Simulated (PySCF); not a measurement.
# What OPBE and CCSD(T) cost for CH2O

CH2O (SMILES [CH]=[OH+]) has 4 atoms, and is taken here with a charge of +1 and with spin multiplicity 2. A run at the CCSD(T)/ma-def2-TZVP level (82 basis functions) needed 31 s in PySCF, on 1 thread of an Arm Neoverse V2. Every run below took under a minute.

Neighbour distances: C–O 1.21 Å, O–H 1.00 Å, C–H 1.11 Å. Single points, computed with PySCF 2.14.0 (with in-house routines). Settings: unrestricted. Each one ran with 1 thread of an Arm Neoverse V2.
- HF (ma-def2-TZVP, 82 functions; density fitting): 0.30 s; energy −113.55174 hartree
- ωB97X-D3(BJ) (def2-TZVP, 74 functions; density fitting): 1.0 s; energy −114.16226 hartree
- MP2 (ma-def2-TZVP, 82 functions; 2 frozen orbitals): 1.0 s; energy −113.89059 hartree, correlation energy −0.33880 hartree
- CCSD(T) (ma-def2-TZVP, 82 functions; 2 frozen orbitals): 31 s; energy −113.91955 hartree, correlation energy −0.36776 hartree

No ratio to HF/ma-def2-TZVP is drawn for ωB97X-D3(BJ)/def2-TZVP, MP2/ma-def2-TZVP or CCSD(T)/ma-def2-TZVP, since the runs differ in settings. MP2/ma-def2-TZVP gives 92 % of the correlation energy of CCSD(T)/ma-def2-TZVP.

Another geometry was used too. Neighbour distances: C–O 1.21 Å, O–H 0.99 Å, C–H 1.11 Å. Single points, run with PySCF 2.14.0 (with in-house routines). Settings: def2-TZVP (74 functions); unrestricted; density fitting. Each run used 1 thread of an Arm Neoverse V1.
- OPBE: 1.4 s; energy −114.09224 hartree
- TPSS-D3(BJ): 3.0 s; energy −114.16354 hartree

No ratio is drawn from the two times, since the runs differ in settings.

Times are wall-clock times, each measured once on a host shared with other jobs, which makes it rough. Results belong to these settings; their convergence is not shown here.
